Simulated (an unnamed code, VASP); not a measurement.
# How long does r²SCAN take for BeTlH3?

The system is a crystal of composition BeTlH3. A relaxation of cell and atoms at the r²SCAN+rVV10 level (5 atoms, 6×6×6 k mesh) took 27 min in VASP, with 1 MPI rank on an Intel Xeon.

Starting cell: 5 atoms, space group R3m, edges of 3.925 Å, angles of 88.9°, 12.09 Å³ per atom. Relaxation of cell and atoms, run with VASP 6.6.1. Settings: plane waves to 660 eV with PAW (Be, H, Tl_d); a 6×6×6 k mesh; no spin polarisation. r²SCAN+rVV10 took 27 min with 1 MPI rank on an Intel Xeon. Result: relaxed volume 13.04 Å³/atom, gap 1.38 eV.

The time of r²SCAN+rVV10 includes a first relaxation with PBE, which took 4.9 min.

Starting cell: 5 atoms, space group R3m, edges of 7.856 Å, angles of 23°, 13.01 Å³ per atom. Relaxation of cell and atoms, run with the unnamed code. Settings: plane waves to 420 eV with PAW; an 8×8×8 k mesh; no spin polarisation; PBEsol. Result: relaxed volume 12.71 Å³/atom, gap 1.43 eV.

Each step of the r²SCAN+rVV10 run was launched with `mpirun -np 1 vasp_std > vasp.out`.

Each time is the wall time of a single run on a host shared with other jobs, which makes it rough. Gaps are read on the k mesh, which can miss the band edges. Results belong to these settings; their convergence is not shown here.
